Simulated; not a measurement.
# How long does HSE06 take for W31S64?

The system is a supercell of composition W31S64. A run at the HSE06 level (95 atoms, 1×1×1 shifted k mesh) finished in 35 s, on one NVIDIA H100 GPU and 4 threads of an AMD EPYC 7R13 (Zen 3), building on an earlier run. Every run below took under a minute.

Cell: 95 atoms, edges of 12.508, 12.508 and 12.165 Å, angles of 90°, 90° and 120°, 17.35 Å³ per atom. Single points with forces, computed with an electronic-structure code. Settings: no spin polarisation. Each one ran with one NVIDIA H100 GPU and 4 threads of an AMD EPYC 7R13 (Zen 3).
- PBE (plane waves to 420 eV with PAW (an earlier set); 2×2×2 shifted mesh; started from an earlier run; also populations and analysis of states): 14 s; gap 0.32 eV, largest force 0.166 eV/Å
- r²SCAN (plane waves to 500 eV with PAW (an earlier set); 1×1×1 shifted mesh): 5.3 s; gap 0.46 eV, largest force 0.300 eV/Å
- HSE06 (plane waves to 420 eV with PAW (an earlier set); 1×1×1 shifted mesh; started from an earlier run; also populations and analysis of states): 35 s; gap 0.84 eV, largest force 0.543 eV/Å

No ratio to PBE is drawn for r²SCAN or HSE06, since the runs differ in settings.

Times are wall-clock times, each measured once on a host shared with other jobs, which makes it rough. Other jobs may have used the GPU too. The times of the program are those of a development build of December 2026. Gaps lie between the cell's highest filled and lowest empty level on the k mesh. Results belong to these settings; their convergence is not shown here.
